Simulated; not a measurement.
# CH5AlBO: results and run times by method

CH5AlBO has 9 atoms, and is taken here with a charge of +1 and with spin multiplicity 1. A run at the CCSD(T)/def2-TZVPP level (205 basis functions) took 51 s, on 2 threads of an Arm Neoverse V2.

Neighbour distances include: Al–C 1.83 Å, B–O 1.28 Å, B–C 1.41 Å, Al–H 1.55 Å. No bond of normal length joins CH3AlBO and H2, which come within 2.12 Å. Single points, computed with an electronic-structure code. Settings: def2-TZVPP (205 functions). Each run used 2 threads of an Arm Neoverse V2.
- PBE-D4: 1.9 s; energy −383.08631 hartree
- r²SCAN-D4: 4.3 s; energy −383.29275 hartree
- B3LYP-D4: 2.2 s; energy −383.44152 hartree
- PBE0-D4: 2.7 s; energy −383.11796 hartree, HOMO–LUMO gap 5.67 eV
- ωB97M-V: 8.0 s; energy −383.32292 hartree
- CCSD(T) (8 frozen orbitals): 51 s; energy −382.67227 hartree, correlation energy −0.62069 hartree

At the same numerical settings on the same kind of machine, r²SCAN-D4 took about 2.2 times as long as PBE-D4, ωB97M-V about 4.2 times and CCSD(T) about 26 times.

The CCSD(T) run was launched with `dft run in.yaml --threads 2 --pin off --events-out ev --progress --plain --max-ram 4352MiB`.

Times are wall-clock times, each measured once on a host shared with other jobs, which makes it rough. The times of the program are those of a development build of December 2026. Unless noted, its times include a search for a lower state from other starts. Results belong to these settings; their convergence is not shown here.
